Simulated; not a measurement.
# What HF and r²SCAN cost for CH4AlOSi

CH4AlOSi (SMILES C[Si]1[O][AlH]1) has 8 atoms, and is taken here as neutral and with spin multiplicity 2. A run at the r²SCAN-D4/def2-SVP level (84 basis functions) needed 3.3 s, on 2 threads of an Arm Neoverse V1. Every run below took under ten seconds.

Neighbour distances include: Al–Si 2.47 Å, Si–O 1.65 Å, Al–O 1.75 Å, Si–C 1.92 Å. Single points, run with an electronic-structure code. Settings: unrestricted. Each one ran with 2 threads of an Arm Neoverse V1.
- r²SCAN-D4 (def2-SVP, 84 functions; no search from other starts): 3.3 s; energy −647.27738 hartree
- HF (STO-3G, 32 functions): 0.26 s; energy −638.13866 hartree

No ratio is drawn from the two times, since the runs differ in settings.

The r²SCAN-D4/def2-SVP run was launched with `dft run input.yaml --threads 2 --pin off --max-ram 4350MiB --events-out events.jsonl --progress --plain --runs-dir runs`.

Times are wall-clock times, each measured once on a host shared with other jobs, which makes it rough. The program was a development build of December 2026, and later builds may differ in speed. Unless noted, its times include a search for a lower state from other starts. Results belong to these settings; their convergence is not shown here.
